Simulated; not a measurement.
# C6H11Cl at 2 levels of theory: results, times and hardware

C6H11Cl (SMILES CC1CC(C)(Cl)C1) has 18 atoms, and is taken here as neutral and with spin multiplicity 1. A run at the r²SCAN-D4/def2-SVP level (157 basis functions) needed 2.6 s, on 4 threads of an Arm Neoverse V1. Every run below took under ten seconds.

Neighbour distances: C–Cl 1.79 Å, C–C 1.51 to 1.54 Å, C–H 1.09 Å. Single points, run with an electronic-structure code. Each run used 4 threads of an Arm Neoverse V1.
- r²SCAN-D4 (def2-SVP, 157 functions; no search from other starts): 2.6 s; energy −694.95471 hartree
- HF (STO-3G, 50 functions): 0.24 s; energy −685.44151 hartree

No ratio is drawn from the two times, since the runs differ in settings.

The r²SCAN-D4/def2-SVP run was launched with `dft run input.yaml --threads 4 --pin off --max-ram 7830MiB --events-out events.jsonl --progress --plain --runs-dir runs`.

Times are wall-clock times, each measured once on a shared host, where other jobs can slow it. The program was a development build of December 2026, and later builds may differ in speed. Unless noted, its times include a search for a lower state from other starts. Results belong to these settings; their convergence is not shown here.
